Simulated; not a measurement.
# What r²SCAN and PBE0 cost for CH6CaOSi

CH6CaOSi (SMILES C[SiH2][O][CaH]) has 10 atoms, and is taken here as neutral and with spin multiplicity 3, which need not be its ground state. A run at the PBE0/def2-TZVPD level (210 basis functions) finished in 16 s, on 2 threads of an Arm Neoverse V1.

Neighbour distances include: Ca–O 2.04 Å, Si–O 1.65 Å, Si–C 1.88 Å, Ca–H 2.04 Å. Single point, run with an electronic-structure code. Settings: def2-TZVPD (210 functions); unrestricted. PBE0 took 16 s on 2 threads of an Arm Neoverse V1. Result: energy −1083.60422 hartree.

Neighbour distances include: Ca–O 2.04 Å, Si–O 1.65 Å, Si–C 1.88 Å, Ca–H 2.04 Å. Single point, computed with an electronic-structure code. Settings: def2-SVP (100 functions); unrestricted; no search from other starts. r²SCAN-D4 took 4.8 s on 2 threads of an Arm Neoverse V1. Result: energy −1083.59195 hartree.

The PBE0/def2-TZVPD run was launched with `dft run input.yaml --threads 2 --pin off --max-ram 4350MiB --events-out events.jsonl --progress --plain --runs-dir runs`.

Times are wall-clock times, each measured once on a shared host, where other jobs can slow it. The program was a development build of December 2026, and later builds may differ in speed. Unless noted, its times include a search for a lower state from other starts. The results hold for the settings shown, and need not be converged.
